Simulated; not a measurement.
# The cost of calculations on LiSi15C16

The system is a supercell of composition LiSi15C16 with a charge of −1 per cell. A run at the HSE06 level (32 atoms, 1×1×1 shifted k mesh) finished in 32 s, on 8 threads of an Intel Xeon Platinum 8259CL (Cascade Lake), building on an earlier run.

Cell: 32 atoms, edges of 6.188, 6.188 and 10.129 Å, angles of 90°, 90° and 120°, 10.50 Å³ per atom. Single points with forces, computed with an electronic-structure code. Settings: a 1×1×1 shifted k mesh; spin-polarised; total moment held. Hardware for each run: 8 threads of an Intel Xeon Platinum 8259CL (Cascade Lake).

| Method | Basis | Gap (eV) | Largest force (eV/Å) | Net moment (μB) | Wall time | Notes |
| --- | --- | --- | --- | --- | --- | --- |
| PBE | PAW (an earlier set), 550 eV | 0.55 | 0.012 | 2.00 | 4.4 s |  |
| r²SCAN | PAW (an earlier set), 500 eV | 0.81 | 0.204 | 2.00 | 6.9 s |  |
| HSE06 | PAW (an earlier set), 420 eV | – | 0.265 | – | 32 s | started from an earlier run; also populations, field gradients and analysis of states |

No ratio to PBE is drawn for r²SCAN or HSE06, since the runs differ in settings. At one k point in this cell, the results of HSE06 may be off.

The HSE06 run was launched with `dft run input.yaml --threads 8 --pin off --max-ram 18841MiB --backend cpu --events-out ev --progress --plain --runs-dir out`.

Each time is the wall time of a single run on a shared host, where other jobs can slow it. The times of the program are those of a development build of December 2026. With spin, its times can include a search for a lower state. Gaps lie between the cell's highest filled and lowest empty level on the k mesh. The 1×1×1 mesh is coarse, and a denser one would cost more. Results belong to these settings; their convergence is not shown here.
